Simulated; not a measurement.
# Timings for CH5BFNO: PBE, CCSD(T) and more

CH5BFNO (SMILES NC(O)BF) has 10 atoms, and is taken here as neutral and with spin multiplicity 1. A run at the CCSD(T)/def2-TZVPP level (225 basis functions) needed 1.8 min, on 4 threads of an Arm Neoverse V2. Every run below took under five minutes.

Neighbour distances include: C–O 1.40 Å, B–F 1.33 Å, C–N 1.47 Å, B–C 1.57 Å. Single points, computed with an electronic-structure code. Each run used 4 threads of an Arm Neoverse V2.

| Method | Basis | Energy (hartree) | Correlation energy (hartree) | HOMO–LUMO gap (eV) | Dipole (D) | Wall time | Notes |
| --- | --- | --- | --- | --- | --- | --- | --- |
| PBE-D4 | def2-TZVPP (225 functions) | −295.61825 | – | 4.27 | 1.94 | 1.9 s | also forces |
| r²SCAN-D4 | def2-TZVPP (225 functions) | −295.79889 | – | 4.91 | 1.90 | 3.6 s | also forces |
| B3LYP-D4 | def2-TZVPP (225 functions) | −295.96718 | – | 6.20 | 1.82 | 3.1 s | also forces |
| PBE0-D4 | def2-TZVPP (225 functions) | −295.63033 | – | 6.67 | – | 1.9 s |  |
| ωB97X-V | def2-TZVPP (225 functions) | −295.85442 | – | 11.29 | – | 5.5 s |  |
| B2PLYP | def2-TZVPP (225 functions) | −295.74305 | – | – | – | 3.9 s | 5 frozen orbitals |
| MP2 | def2-QZVPP (435 functions) | −295.44100 | −1.04705 | – | – | 16 s | 5 frozen orbitals |
| CCSD(T) | def2-TZVPP (225 functions) | −295.41213 | −1.03179 | – | – | 1.8 min | 5 frozen orbitals |

On like hardware and at like settings, r²SCAN-D4/def2-TZVPP took about 1.8 times as long as PBE-D4/def2-TZVPP, and B3LYP-D4/def2-TZVPP about 1.6 times. No ratio to PBE-D4/def2-TZVPP is drawn for the other higher levels, since the runs differ in settings.

The CCSD(T)/def2-TZVPP run was launched with `dft run in.yaml --threads 4 --pin off --events-out ev --progress --plain --max-ram 10444MiB`.

Each time is the wall time of a single run on a host shared with other jobs, which makes it rough. The times of the program are those of a development build of December 2026. Unless noted, its times include a search for a lower state from other starts. Results belong to these settings; their convergence is not shown here.
